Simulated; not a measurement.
How long does PBE0 take for C2H5BrClGa?

C2H5BrClGa (SMILES C[CH2][Ga]([Cl])[Br]) has 10 atoms, and is taken here as neutral and with spin multiplicity 3, which need not be its ground state. A run at the PBE0/def2-SVPD level (186 basis functions) needed 4.0 min, on 2 threads of an AMD EPYC (Zen 3).

Neighbour distances include: Ga–Br 2.29 Å, Ga–Cl 2.15 Å, Ga–C 1.96 Å, C–C 1.53 Å. Single point, computed with an electronic-structure code. Settings: def2-SVPD (186 functions); unrestricted. PBE0 took 4.0 min on 2 threads of an AMD EPYC (Zen 3). Result: energy −5036.81709 hartree.

Another geometry was used too. Neighbour distances include: Ga–Br 2.31 Å, Ga–Cl 2.10 Å, Ga–C 2.07 Å, C–C 1.53 Å. Single point, run with an electronic-structure code. Settings: def2-SVP (135 functions); unrestricted; no search from other starts. r²SCAN-D4 took 29 s on 2 threads of an AMD EPYC (Zen 3). Result: energy −5037.51918 hartree.

The PBE0/def2-SVPD run was launched with:
    dft run input.yaml --threads 2 --pin off --max-ram 4350MiB --events-out events.jsonl --progress --plain --runs-dir runs

Times are wall-clock times, each measured once on a host shared with other jobs, which makes it rough. The times of the program are those of a development build of December 2026. Unless noted, its times include a search for a lower state from other starts. Results belong to these settings; their convergence is not shown here.
